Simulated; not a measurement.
# Timings for C4H9CuS: PBE, CCSD(T) and more

C4H9CuS has 15 atoms, and is taken here as neutral and with spin multiplicity 1. A run at the CCSD(T)/def2-SVP level (150 basis functions) needed 39 s, on 4 threads of an Arm Neoverse V1, building on an earlier run. Every run below took under a minute.

Neighbour distances include: Cu–S 2.24 Å, C–S 1.86 to 1.87 Å, C–C 1.53 Å, Cu–H 1.51 Å. Single points, run with an electronic-structure code. Settings: no search from other starts. Hardware for each run: 4 threads of an Arm Neoverse V1.

| Method | Basis | Energy (hartree) | Correlation energy (hartree) | HOMO–LUMO gap (eV) | Dipole (D) | Wall time | Notes |
| --- | --- | --- | --- | --- | --- | --- | --- |
| PBE-D4 | def2-TZVP (260 functions) | −2196.02065 | – | 3.34 | 5.99 | 5.5 s | started from an earlier run; also forces |
| revPBE-D4 | def2-TZVP (260 functions) | −2196.46601 | – | 3.33 | – | 4.5 s | started from an earlier run |
| r²SCAN-D4 | def2-TZVP (260 functions) | −2196.50396 | – | 3.60 | – | 9.5 s | started from an earlier run |
| HF | STO-3G (56 functions) | −2168.28518 | – | 6.82 | – | 0.85 s |  |
| BHLYP-D4 | def2-TZVP (260 functions) | −2196.47155 | – | 7.40 | – | 7.5 s | started from an earlier run |
| PBE0-D4 | def2-TZVP (260 functions) | −2196.06828 | – | 5.38 | – | 9.0 s | started from an earlier run |
| r²SCAN0-D4 | def2-TZVP (260 functions) | −2196.42769 | – | 5.61 | – | 11 s | started from an earlier run |
| MP2 | def2-TZVP (260 functions) | −2194.52874 | −1.31170 | – | – | 7.0 s | 18 frozen orbitals; started from an earlier run |
| CCSD(T) | def2-SVP (150 functions) | −2193.78860 | −1.10802 | – | – | 39 s | 18 frozen orbitals; started from an earlier run |

No ratio to PBE-D4/def2-TZVP is drawn for the higher levels, since the runs differ in settings.

The CCSD(T)/def2-SVP run was launched with `dft run in.yaml --threads 4 --pin off --events-out ev --progress --plain --max-ram 4787MiB`.

Each time is the wall time of a single run on a host shared with other jobs, which makes it rough. The times of the program are those of a development build of December 2026. Results belong to these settings; their convergence is not shown here.
